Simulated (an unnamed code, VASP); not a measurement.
# What r²SCAN cost for LiGaH4

The system is a crystal of composition LiGaH4. A relaxation of cell and atoms at the r²SCAN+rVV10 level (12 atoms, 6×6×4 k mesh) needed 47 s in the unnamed code, on 4 threads of an Arm Neoverse V2.

Starting cell: 12 atoms, space group Cmcm, edges of 4.546, 4.546 and 6.159 Å, angles of 90°, 90° and 90.9°, 10.60 Å³ per atom. Relaxation of cell and atoms, computed with the unnamed code. Further output: fields on a grid. Settings: plane waves to 500 eV with PAW; a 6×6×4 k mesh; no spin polarisation. r²SCAN+rVV10 took 47 s on 4 threads of an Arm Neoverse V2. Result: relaxed volume 10.83 Å³/atom, gap 4.90 eV.

The cell is the same as at the start above. Single point with forces and stress, run with VASP 6.6.1. Settings: plane waves to 750 eV with PAW (Ga_d, H, Li_sv); a 4×4×4 k mesh; no spin polarisation; PBEsol with 1 MPI rank on an AMD EPYC (Zen 5). Result: gap 4.11 eV, pressure −0.2 GPa, largest force 0.027 eV/Å.

The r²SCAN+rVV10 run was launched with `dft run input.yaml --threads 4 --pin off --max-ram 4608MiB --backend cpu --events-out ev --progress --plain --runs-dir out`.

Each time is the wall time of a single run on a shared host, where other jobs can slow it. The times of the unnamed code are those of a development build of December 2026. Gaps are read on the k mesh, which can miss the band edges. The results hold for the settings shown, and need not be converged.
